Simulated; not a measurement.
C4H4BrFO2 at 3 levels of theory: results, times and hardware

C4H4BrFO2 (SMILES O=C(O)C(F)=CCBr) has 12 atoms, and is taken here as neutral and with spin multiplicity 1. A run at the CCSD(T)/def2-SVP level (150 basis functions) needed 3.3 min, on 2 threads of an Arm Neoverse N1.

Neighbour distances include: C–Br 1.99 Å, C–F 1.34 Å, C–O 1.21 to 1.34 Å, C–C 1.34 to 1.49 Å. Single points, run with an electronic-structure code. Each run used 2 threads of an Arm Neoverse N1.

Method   Basis                       Energy (hartree)  Correlation energy (hartree)  Wall time  Notes
MP2      def2-TZVPP (321 functions)  −2977.16096       −1.61943                      39 s       16 frozen orbitals
CCSD(T)  def2-SVP (150 functions)    −2976.11786       −1.37435                      3.3 min    16 frozen orbitals

No ratio is drawn from the two times, since the runs differ in settings.

Another geometry was used too. Neighbour distances include: C–Br 1.97 Å, C–F 1.34 Å, C–O 1.20 to 1.33 Å, C–C 1.33 to 1.49 Å. Single point, run with an electronic-structure code. Settings: def2-SVP (150 functions); no search from other starts. r²SCAN-D4 took 6.6 s on 2 threads of an Arm Neoverse N1. Result: energy −2978.44702 hartree.

The CCSD(T)/def2-SVP run was launched with:
    dft run input.yaml --threads 2 --pin off --max-ram 5220MiB --events-out events.jsonl --progress --plain --runs-dir runs

Each time is the wall time of a single run on a shared host, where other jobs can slow it. The times of the program are those of a development build of December 2026. Unless noted, its times include a search for a lower state from other starts. The results hold for the settings shown, and need not be converged.
